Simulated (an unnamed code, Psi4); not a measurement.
# How long does CCSD(T) take for CH4CdO2?

CH4CdO2 (SMILES C[O][Cd][OH]) has 8 atoms, and is taken here as neutral and with spin multiplicity 1. A run at the CCSD(T)/def2-TZVPP level (205 basis functions) took 2.3 min in the unnamed code, on 4 threads of an Arm Neoverse V2.

Neighbour distances: Cd–O 1.96 Å, C–O 1.40 Å, O–H 0.96 Å, C–H 1.10 Å. Single points, run with the unnamed code. Settings: core potential. Hardware for each run: 4 threads of an Arm Neoverse V2.

| Method | Basis | Energy (hartree) | Correlation energy (hartree) | HOMO–LUMO gap (eV) | Dipole (D) | Wall time | Notes |
| --- | --- | --- | --- | --- | --- | --- | --- |
| BLYP-D4 | def2-TZVPP (205 functions) | −358.72938 | – | 3.40 | – | 1.2 s |  |
| revPBE-D4 | def2-TZVPP (205 functions) | −358.80560 | – | 3.49 | – | 1.2 s |  |
| B97M-V | def2-TZVPP (205 functions) | −358.74561 | – | 3.91 | – | 6.5 s |  |
| r²SCAN-D4 | def2-TZVPP (205 functions) | −358.75984 | – | 3.99 | 1.66 | 3.1 s | also forces |
| HSE06-D4 | def2-TZVPP (205 functions) | −358.57255 | – | 5.06 | – | 1.9 s |  |
| PBE0-D4 | def2-TZVPP (205 functions) | −358.58287 | – | 5.84 | – | 1.7 s |  |
| r²SCANh-D4 | def2-TZVPP (205 functions) | −358.73090 | – | 4.88 | – | 3.0 s |  |
| PBE-QIDH | def2-TZVPP (205 functions) | −358.50794 | – | – | – | 3.3 s | 3 frozen orbitals |
| MP2 | def2-QZVPP (379 functions) | −358.37789 | −1.51595 | – | – | 10 s | 3 frozen orbitals |
| RPA@PBE | def2-TZVPP (205 functions) | −358.76990 | −1.98863 | – | – | 3.5 s | 3 frozen orbitals |
| CCSD(T) | def2-TZVPP (205 functions) | −358.25424 | −1.40669 | – | – | 2.3 min | 3 frozen orbitals |

At the same numerical settings on the same kind of machine, PBE-QIDH/def2-TZVPP took about 2.6 times as long as BLYP-D4/def2-TZVPP, RPA@PBE/def2-TZVPP about 2.8 times and CCSD(T)/def2-TZVPP about 110 times. No ratio to BLYP-D4/def2-TZVPP is drawn for r²SCAN-D4/def2-TZVPP or MP2/def2-QZVPP, since the runs differ in settings.

Neighbour distances: Cd–O 1.96 Å, C–O 1.40 Å, O–H 0.96 Å, C–H 1.10 Å. Single points, computed with Psi4 1.11. Settings: density fitting; core potential. Each one ran with 2 threads of an Intel Xeon Platinum 8259CL (Cascade Lake).

| Method | Basis | Energy (hartree) | Correlation energy (hartree) | HOMO–LUMO gap (eV) | Dipole (D) | Notes |
| --- | --- | --- | --- | --- | --- | --- |
| PBE-D4 | def2-TZVPP (205 functions) | −358.59618 | – | 3.45 | 1.63 |  |
| r²SCAN-D4 | def2-TZVPP (205 functions) | −358.75982 | – | 3.99 | 1.67 |  |
| ωB97M-V | def2-TZVPP (205 functions) | −358.66480 | – | 9.94 | 1.75 |  |
| MP2 | def2-QZVPP (379 functions) | −358.37759 | −1.51571 | – | – | 3 frozen orbitals; density fitting for correlation |
| CCSD(T) | def2-TZVPP (205 functions) | −358.25479 | −1.40728 | – | – | 3 frozen orbitals; density fitting for correlation |

No ratio to PBE-D4/def2-TZVPP is drawn for the higher levels, since the runs differ in settings.

The CCSD(T)/def2-TZVPP (unnamed code) run was launched with `dft run in.yaml --threads 4 --pin off --events-out ev --progress --plain --max-ram 10444MiB`.

Each time is the wall time of a single run on a shared host, where other jobs can slow it. The unnamed code was a development build of December 2026, and later builds may differ in speed. Unless noted, its times include a search for a lower state from other starts. Results belong to these settings; their convergence is not shown here.
